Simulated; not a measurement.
# How long does PBE0 take for MgSi2H2Te?

MgSi2H2Te has 6 atoms, and is taken here as neutral and with spin multiplicity 3, which need not be its ground state. A run at the PBE0/def2-TZVPD level (198 basis functions) took 44 s, on 1 thread of an Arm Neoverse V2. Every run below took under a minute.

Neighbour distances include: Si–Te 2.52 to 2.80 Å, Mg–Te 2.97 Å, Si–Si 2.38 Å, Mg–Si 2.58 Å. Single point, run with an electronic-structure code. Settings: def2-TZVPD (198 functions); unrestricted; core potential. PBE0 took 44 s on 1 thread of an Arm Neoverse V2. Result: energy −1047.91860 hartree.

Another geometry was used too. Neighbour distances include: Si–Te 2.49 to 3.07 Å, Mg–Te 2.71 Å, Si–Si 2.30 Å, Mg–Si 2.51 Å. Single point, run with an electronic-structure code. Settings: def2-SVP (90 functions); unrestricted; no search from other starts; core potential. r²SCAN-D4 took 11 s on 1 thread of an Arm Neoverse V2. Result: energy −1047.98443 hartree.

The PBE0/def2-TZVPD run was launched with `dft run input.yaml --threads 1 --pin off --max-ram 2610MiB --events-out events.jsonl --progress --plain --runs-dir runs`.

Each time is the wall time of a single run on a shared host, where other jobs can slow it. The program was a development build of December 2026, and later builds may differ in speed. Unless noted, its times include a search for a lower state from other starts. The results hold for the settings shown, and need not be converged.
